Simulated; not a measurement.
The cost of calculations on Al30GeP32

The system is a supercell of composition Al30GeP32 with a charge of +1 per cell. A run at the HSE06 level (63 atoms, 1×1×1 shifted k mesh) needed 42 s, on one NVIDIA GB300 GPU and 8 threads of an Arm Neoverse V2.

Cell: 63 atoms, edges of 10.940 Å, angles of 90°, 20.78 Å³ per atom. Single point with forces, populations and analysis of states, computed with an electronic-structure code. Settings: plane waves to 420 eV with PAW; a 1×1×1 shifted k mesh; spin-polarised; symmetry off. HSE06 took 42 s on one NVIDIA GB300 GPU and 8 threads of an Arm Neoverse V2. Result: largest force 0.141 eV/Å.

At one k point in this cell, the results of HSE06 may be off.

Starting cell: 63 atoms, edges of 10.940 Å, angles of 90°, 20.78 Å³ per atom. Its atoms' positions may differ from those above. Relaxation of the atoms, computed with an electronic-structure code. Further output: populations. Settings: plane waves to 420 eV with PAW; a 1×1×1 shifted k mesh; spin-polarised; symmetry off. PBEsol took 9.9 s on one NVIDIA GB300 GPU and 8 threads of an Arm Neoverse V2. Result: gap 0.16 eV, net moment 3.00 μB.

The HSE06 run was launched with:
    dft run in.yaml --threads 8 --pin off --max-ram 118750MiB --runs-dir r --events-out ev --progress --plain --backend cuda --devices 0,

Times are wall-clock times, each measured once on a host shared with other jobs, which makes it rough. Other jobs may have used the GPU too. The program was a development build of December 2026, and later builds may differ in speed. With spin, its times can include a search for a lower state. Gaps lie between the cell's highest filled and lowest empty level on the k mesh. Results belong to these settings; their convergence is not shown here.
